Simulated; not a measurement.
# The cost of calculations on C4H8Na

C4H8Na has 13 atoms, and is taken here with a charge of +1 and with spin multiplicity 1. A run at the r²SCAN-D4/def2-SVP level (111 basis functions) took 4.2 s, on 2 threads of an Intel Xeon at 2.5 GHz (Skylake/Cascade Lake). Every run below took under ten seconds.

Neighbour distances: Na–C 2.62 Å, C–C 1.33 to 1.52 Å, Na–H 2.37 Å, C–H 1.08 to 1.10 Å. Single points, run with an electronic-structure code. Hardware for each run: 2 threads of an Intel Xeon at 2.5 GHz (Skylake/Cascade Lake).

| Method | Basis | Energy (hartree) | Wall time | Notes |
| --- | --- | --- | --- | --- |
| r²SCAN-D4 | def2-SVP (111 functions) | −319.02182 | 4.2 s | no search from other starts |
| HF | STO-3G (37 functions) | −314.04956 | 0.47 s |  |

No cost ratio is given, since the runs differ in settings.

The r²SCAN-D4/def2-SVP run was launched with `dft run input.yaml --threads 2 --pin off --max-ram 4350MiB --events-out events.jsonl --progress --plain --runs-dir runs`.

Each time is the wall time of a single run on a host shared with other jobs, which makes it rough. The program was a development build of December 2026, and later builds may differ in speed. Unless noted, its times include a search for a lower state from other starts. The results hold for the settings shown, and need not be converged.
